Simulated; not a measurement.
# The cost of calculations on C6H14

C6H14 has 20 atoms, and is taken here with a charge of +1 and with spin multiplicity 2. A run at the CCSD(T)/def2-TZVPP level (382 basis functions) took 4.0 min, on one NVIDIA H100 GPU and 2 threads of an AMD EPYC 7R13 (Zen 3). Every run below took under five minutes.

Neighbour distances: C–C 1.52 to 1.54 Å, C–H 1.09 to 1.10 Å. Single points, computed with an electronic-structure code. Settings: unrestricted. Each one ran with one NVIDIA H100 GPU and 2 threads of an AMD EPYC 7R13 (Zen 3).

| Method | Basis | Energy (hartree) | Correlation energy (hartree) | Wall time | Notes |
| --- | --- | --- | --- | --- | --- |
| PBE-D4 | def2-TZVPP (382 functions) | −236.45717 | – | 14 s |  |
| r²SCAN-D4 | def2-TZVPP (382 functions) | −236.63871 | – | 27 s |  |
| B3LYP-D4 | def2-TZVPP (382 functions) | −236.81475 | – | 27 s |  |
| PBE0-D4 | def2-TZVPP (382 functions) | −236.49274 | – | 17 s |  |
| ωB97M-V | def2-TZVPP (382 functions) | −236.62243 | – | 46 s |  |
| B2PLYP | def2-TZVPP (382 functions) | −236.53626 | – | 41 s | 6 frozen orbitals |
| MP2 | def2-QZVPP (762 functions) | −236.19308 | −1.10384 | 73 s | 6 frozen orbitals |
| CCSD(T) | def2-TZVPP (382 functions) | −236.23759 | −1.16001 | 4.0 min | 6 frozen orbitals |

No ratio to PBE-D4/def2-TZVPP is drawn for the higher levels, because of different settings or searches for a lower state.

The CCSD(T)/def2-TZVPP run was launched with `dft run in.yaml --threads 2 --pin off --events-out ev --progress --plain --max-ram 31744MiB --backend cuda --devices 0, --max-vram 18GiB`.

Each time is the wall time of a single run on a host shared with other jobs, which makes it rough. Other jobs may have used the GPU too. The times of the program are those of a development build of December 2026. Unless noted, its times include a search for a lower state from other starts. Results belong to these settings; their convergence is not shown here.
